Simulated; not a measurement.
# How long does CCSD(T) take for CBClF?

CBClF has 4 atoms, and is taken here with a charge of +1 and with spin multiplicity 3, which need not be its ground state. A run at the CCSD(T)/def2-TZVPP level (135 basis functions) finished in 9.3 s, on 2 threads of an Intel Xeon 6975P-C (Granite Rapids). Every run below took under ten seconds.

Neighbour distances: C–Cl 1.56 Å, B–F 1.24 Å, B–C 1.40 Å. Single points, run with an electronic-structure code. Settings: unrestricted. Hardware for each run: 2 threads of an Intel Xeon 6975P-C (Granite Rapids).

| Method | Basis | Energy (hartree) | Correlation energy (hartree) | Wall time | Notes |
| --- | --- | --- | --- | --- | --- |
| PBE0 | def2-TZVPD (160 functions) | −622.36239 | – | 2.8 s | also forces |
| CCSD(T) | def2-TZVPP (135 functions) | −621.89056 | −0.66364 | 9.3 s | 8 frozen orbitals |

No ratio is drawn from the two times, since the runs differ in settings.

The CCSD(T)/def2-TZVPP run was launched with `dft run input.yaml --threads 2 --pin off --max-ram 4350MiB --events-out events.jsonl --progress --plain --runs-dir runs`.

Each time is the wall time of a single run on a shared host, where other jobs can slow it. The program was a development build of December 2026, and later builds may differ in speed. Unless noted, its times include a search for a lower state from other starts. Results belong to these settings; their convergence is not shown here.
